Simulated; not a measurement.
# Timings for B3: PBE, CCSD(T) and more

B3 has 3 atoms, and is taken here with a charge of +1 and with spin multiplicity 5, which need not be its ground state. A run at the CCSD(T)/def2-QZVPP level (171 basis functions) took 8.5 s, on 4 threads of an Arm Neoverse V2. Every run below took under a minute.

Neighbour distances: B–B 1.52 Å. Single points, computed with an electronic-structure code.

| Method | Basis | Energy (hartree) | Correlation energy (hartree) | Wall time | Hardware | Notes |
| --- | --- | --- | --- | --- | --- | --- |
| PBE | cc-pVDZ (42 functions) | −73.78696 | – | 0.69 s | 1 thread, Arm Neoverse V1 | unrestricted |
| B97M-V | cc-pVDZ (42 functions) | −73.95286 | – | 2.8 s | 1 thread, Arm Neoverse V1 | unrestricted |
| r²SCAN | cc-pVDZ (42 functions) | −73.87012 | – | 1.7 s | 1 thread, Arm Neoverse V1 | unrestricted |
| HF | cc-pVDZ (42 functions) | −73.51704 | – | 0.27 s | 1 thread, Arm Neoverse V1 | unrestricted |
| B3LYP | cc-pVDZ (42 functions) | −73.91646 | – | 0.75 s | 1 thread, Arm Neoverse V1 | unrestricted |
| PBE0 | cc-pVDZ (42 functions) | −73.80410 | – | 0.72 s | 1 thread, Arm Neoverse V1 | unrestricted |
| ωB97M-V | cc-pVDZ (42 functions) | −73.87329 | – | 2.8 s | 1 thread, Arm Neoverse V1 | unrestricted |
| B2PLYP | cc-pVDZ (42 functions) | −73.82148 | – | 1.2 s | 1 thread, Arm Neoverse V1 | 3 frozen orbitals; unrestricted |
| RPA@PBE | cc-pVDZ (42 functions) | −73.77148 | −0.27221 | 0.99 s | 1 thread, Arm Neoverse V1 | 3 frozen orbitals; unrestricted |
| MRCISD+Q(8,11) | cc-pVDZ (42 functions) | −73.66825 | – | 35 s | 1 thread, Arm Neoverse V1 | frozen core; restricted open-shell |
| CCSD(T) | cc-pVDZ (42 functions) | −73.66651 | −0.14947 | 1.3 s | 1 thread, Arm Neoverse V1 | 3 frozen orbitals; unrestricted |
| CCSD(T) | def2-TZVPP (93 functions) | −73.70972 | −0.17810 | 2.4 s | 1 × NVIDIA H100 + 2 threads, AMD EPYC 7R13 (Zen 3) | 3 frozen orbitals; unrestricted |
| CCSD(T) | def2-QZVPP (171 functions) | −73.72153 | −0.18737 | 8.5 s | 4 threads, Arm Neoverse V2 | 3 frozen orbitals; unrestricted |
| CCSDT(Q) | cc-pVDZ (42 functions) | −73.66889 | −0.15185 | 13 s | 1 thread, Arm Neoverse V1 | 3 frozen orbitals; unrestricted |

No ratio to PBE/cc-pVDZ is drawn for the higher levels, because of different hardware or settings or searches for a lower state. CCSDT(Q)/cc-pVDZ lies 2.38 millihartree below CCSD(T)/cc-pVDZ.

Another geometry was used too. Neighbour distances: B–B 1.59 Å. Single points, computed with an electronic-structure code. Settings: def2-TZVP (93 functions); unrestricted; no search from other starts; started from an earlier run. Each one ran with 4 threads of an AMD EPYC 9B14.

| Method | Energy (hartree) | Correlation energy (hartree) | Wall time | Notes |
| --- | --- | --- | --- | --- |
| PBE-D4 | −73.80842 | – | 0.35 s |  |
| MP2 | −73.67515 | −0.14116 | 0.20 s | 3 frozen orbitals |

No ratio is drawn from the two times, because of a start from an earlier run.

The CCSD(T)/def2-QZVPP run was launched with `dft run in.yaml --threads 4 --pin off --events-out ev --progress --plain --max-ram 9574MiB`.

Each time is the wall time of a single run on a host shared with other jobs, which makes it rough. Other jobs may have used the GPU too. The program was a development build of December 2026, and later builds may differ in speed. Unless noted, its times include a search for a lower state from other starts. Results belong to these settings; their convergence is not shown here.
